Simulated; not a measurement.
HfH3O3Br: results and run times by method

HfH3O3Br (SMILES [OH][Hf]([OH])([OH])[Br]) has 8 atoms, and is taken here as neutral and with spin multiplicity 1. A run at the CCSD(T)/def2-TZVPP level (239 basis functions) took 5.6 min, on 4 threads of an Arm Neoverse V2. Every run below took under ten minutes.

Neighbour distances: Hf–Br 2.54 Å, Hf–O 1.91 Å, O–H 0.95 Å. Single points, computed with an electronic-structure code. Settings: core potential. Hardware for each run: 4 threads of an Arm Neoverse V2.

Method     Basis                       Energy (hartree)  Correlation energy (hartree)  HOMO–LUMO gap (eV)  Dipole (D)  Wall time  Notes
LDA        def2-TZVPP (239 functions)  −2844.76859       –                             5.81                –           1.4 s
BLYP-D4    def2-TZVPP (239 functions)  −2850.04022       –                             5.62                –           2.5 s
B97M-V     def2-TZVPP (239 functions)  −2849.52998       –                             6.31                –           9.5 s
r²SCAN-D4  def2-TZVPP (239 functions)  −2849.96010       –                             6.65                3.89        5.5 s      also forces
BHLYP-D4   def2-TZVPP (239 functions)  −2849.84352       –                             9.48                –           3.8 s
HSE06-D4   def2-TZVPP (239 functions)  −2849.50045       –                             7.10                –           3.7 s
PBE0-D4    def2-TZVPP (239 functions)  −2849.50753       –                             7.84                –           3.3 s
B2PLYP     def2-TZVPP (239 functions)  −2849.43248       –                             –                   –           6.0 s      12 frozen orbitals
MP2        def2-QZVPP (431 functions)  −2848.45361       −1.74632                      –                   –           18 s       12 frozen orbitals
RPA@PBE    def2-TZVPP (239 functions)  −2848.52542       −1.95896                      –                   –           7.0 s      12 frozen orbitals
CCSD(T)    def2-TZVPP (239 functions)  −2848.01562       −1.36908                      –                   –           5.6 min    12 frozen orbitals

On like hardware and at like settings, B2PLYP/def2-TZVPP took about 4.3 times as long as LDA/def2-TZVPP, RPA@PBE/def2-TZVPP about 5.0 times and CCSD(T)/def2-TZVPP about 240 times. No ratio to LDA/def2-TZVPP is drawn for r²SCAN-D4/def2-TZVPP or MP2/def2-QZVPP, since the runs differ in settings.

Neighbour distances: Hf–Br 2.54 Å, Hf–O 1.91 Å, O–H 0.95 Å. Single points, run with an electronic-structure code. Settings: core potential.

Method   Basis                       Energy (hartree)  Correlation energy (hartree)  HOMO–LUMO gap (eV)  Dipole (D)  Wall time  Hardware                                            Notes
PBE-D4   def2-TZVPP (239 functions)  −2849.45633       –                             5.81                3.81        5.0 s      2 threads, AMD EPYC 7R13 (Zen 3)                    also forces
MP2      def2-QZVPP (431 functions)  −2848.45358       −1.74634                      –                   –           4.3 s      1 × NVIDIA H100 + 2 threads, AMD EPYC 7R13 (Zen 3)  12 frozen orbitals
CCSD(T)  def2-TZVPP (239 functions)  −2848.01562       −1.36911                      –                   –           3.5 s      1 × NVIDIA H100 + 2 threads, AMD EPYC 7R13 (Zen 3)  12 frozen orbitals

No ratio to PBE-D4/def2-TZVPP is drawn for MP2/def2-QZVPP or CCSD(T)/def2-TZVPP, since the runs differ in hardware and settings.

The CCSD(T)/def2-TZVPP (CPU) run was launched with:
    dft run in.yaml --threads 4 --pin off --events-out ev --progress --plain --max-ram 10444MiB

Times are wall-clock times, each measured once on a shared host, where other jobs can slow it. Other jobs may have used the GPU too. The program was a development build of December 2026, and later builds may differ in speed. Unless noted, its times include a search for a lower state from other starts. Results belong to these settings; their convergence is not shown here.
